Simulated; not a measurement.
# How long does CCSD(T) take for CH3NSiZn?

CH3NSiZn has 7 atoms, and is taken here as neutral and with spin multiplicity 1. A run at the CCSD(T)/def2-TZVP level (165 basis functions) needed 74 s, on 2 threads of an Arm Neoverse V1. Every run below took under five minutes.

Neighbour distances: Zn–N 1.81 Å, Zn–C 1.92 Å, Si–N 1.58 Å, C–H 1.10 Å. Single points, run with an electronic-structure code. Each run used 2 threads of an Arm Neoverse V1.

| Method | Basis | Energy (hartree) | Correlation energy (hartree) | HOMO–LUMO gap (eV) | Dipole (D) | Wall time | Notes |
| --- | --- | --- | --- | --- | --- | --- | --- |
| PBE0 | def2-TZVPD (195 functions) | −2163.11133 | – | 6.33 | 0.12 | 6.3 s | also forces |
| CCSD(T) | def2-TZVP (165 functions) | −2161.96277 | −1.12849 | – | – | 74 s | 12 frozen orbitals |

No ratio is drawn from the two times, since the runs differ in settings.

Another geometry was used too. Neighbour distances: Zn–N 1.82 Å, Zn–C 2.01 Å, Si–N 1.59 Å, C–H 1.08 Å. Single point, run with an electronic-structure code. Settings: def2-SVP (92 functions); no search from other starts. r²SCAN-D4 took 1.6 s on 2 threads of an Arm Neoverse V1. Result: energy −2163.03079 hartree.

The CCSD(T)/def2-TZVP run was launched with `dft run input.yaml --threads 2 --pin off --max-ram 4350MiB --events-out events.jsonl --progress --plain --runs-dir runs`.

Each time is the wall time of a single run on a shared host, where other jobs can slow it. The program was a development build of December 2026, and later builds may differ in speed. Unless noted, its times include a search for a lower state from other starts. Results belong to these settings; their convergence is not shown here.
